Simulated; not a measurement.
C10H8Br2MnN2 at 8 levels of theory: results, times and hardware

C10H8Br2MnN2 has 23 atoms, and is taken here as neutral and with spin multiplicity 4, which need not be its ground state. A run at the RPA@PBE/def2-TZVP level (561 basis functions) finished in 20 s, on one NVIDIA H100 GPU and 2 threads of an AMD EPYC 7R13 (Zen 3), building on an earlier run. Every run below took under a minute.

Neighbour distances include: Mn–Br 2.35 Å, Mn–N 1.99 Å, C–N 1.37 to 1.39 Å, C–C 1.39 to 1.44 Å. Single points, run with an electronic-structure code. Settings: def2-TZVP (561 functions); unrestricted; no search from other starts; started from an earlier run. Each run used one NVIDIA H100 GPU and 2 threads of an AMD EPYC 7R13 (Zen 3).

Method        Energy (hartree)  Correlation energy (hartree)  Wall time  Notes
PBE-D4        −6793.47167       –                             14 s       density fitting
r²SCAN-D4     −6794.74248       –                             15 s       density fitting
HF            −6787.16038       –                             17 s       density fitting
BHLYP-D4      −6794.70289       –                             20 s       density fitting
CAM-B3LYP-D4  −6795.09819       –                             19 s       density fitting
PBE0-D4       −6793.66796       –                             9.0 s      density fitting
MP2           −6790.00721       −2.84636                      18 s       35 frozen orbitals
RPA@PBE       −6791.42551       −4.55755                      20 s       35 frozen orbitals

No ratio to PBE-D4 is drawn for the higher levels, because of different settings or a start from an earlier run. ⟨S²⟩ of the unrestricted determinant reaches 5.65, against 3.75 for a pure spin state.

The RPA@PBE run was launched with:
    dft run in.yaml --threads 2 --pin off --events-out ev --progress --plain --max-ram 32768MiB --backend cuda --devices 0, --max-vram 18GiB

Times are wall-clock times, each measured once on a shared host, where other jobs can slow it. Other jobs may have used the GPU too. The times of the program are those of a development build of December 2026. Results belong to these settings; their convergence is not shown here.
